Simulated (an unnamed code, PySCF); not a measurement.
C5H8ClFO: results and run times by method

C5H8ClFO (SMILES FCOC1CCC1Cl) has 16 atoms, and is taken here as neutral and with spin multiplicity 1.

Neighbour distances include: C–Cl 1.77 Å, C–F 1.38 Å, C–O 1.37 to 1.41 Å, C–C 1.53 to 1.55 Å. Single points, computed with the unnamed code. Hardware for each run: 4 threads of an Arm Neoverse V1.

Method     Basis                     Energy (hartree)  Wall time  Notes
r²SCAN-D4  def2-SVP (156 functions)  −829.92673        2.4 s      no search from other starts
HF         STO-3G (52 functions)     −818.14157        0.24 s

No ratio is drawn from the two times, since the runs differ in settings.

Another geometry was used too. Neighbour distances include: C–Cl 1.78 Å, C–F 1.38 Å, C–O 1.37 to 1.41 Å, C–C 1.53 to 1.55 Å. NMR calculation with field gradients and fields on a grid, computed with PySCF 2.14.0 (with in-house routines). Settings: pcSseg-1 (183 functions); density fitting; PBE0. Result: mean C shielding 128.5 ppm, mean H shielding 28.01 ppm, HOMO–LUMO gap 8.72 eV.

A busy host probably lengthened the run of PBE0.

The r²SCAN-D4/def2-SVP run was launched with:
    dft run input.yaml --threads 4 --pin off --max-ram 7830MiB --events-out events.jsonl --progress --plain --runs-dir runs

Each time is the wall time of a single run on a shared host, where other jobs can slow it. The unnamed code was a development build of December 2026, and later builds may differ in speed. Unless noted, its times include a search for a lower state from other starts. The results hold for the settings shown, and need not be converged.
